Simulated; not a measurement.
# Ta2SiOI2 at 2 levels of theory: results, times and hardware

The system is a crystal of composition Ta2SiOI2. A run at the r²SCAN level (6 atoms, 6×6×10 k mesh) took 67 s, on 1 thread of an Intel Xeon at 2.7 GHz. Every run below took under five minutes.

Cell: 6 atoms, space group Cmmm, edges of 6.336, 6.336 and 3.524 Å, angles of 90°, 90° and 107.3°, 22.51 Å³ per atom. Single points with forces and stress, computed with an electronic-structure code. Settings: a 6×6×10 k mesh; no spin polarisation. Each run used 1 thread of an Intel Xeon at 2.7 GHz.
- PBE (plane waves to 420 eV with PAW; also bands on a path, DOS, Bader charges, populations and fields on a grid): 2.9 min; no gap, pressure 0.0 GPa, largest force 0.002 eV/Å
- r²SCAN (plane waves to 500 eV with PAW): 67 s; no gap, pressure −1.5 GPa, largest force 0.045 eV/Å

No cost ratio is given, since the runs differ in settings.

The r²SCAN run was launched with `dft run input.yaml --threads 1 --pin off --max-ram 2560MiB --backend cpu --events-out ev --progress --plain --runs-dir out`.

Each time is the wall time of a single run on a host shared with other jobs, which makes it rough. The program was a development build of December 2026, and later builds may differ in speed. Results belong to these settings; their convergence is not shown here.
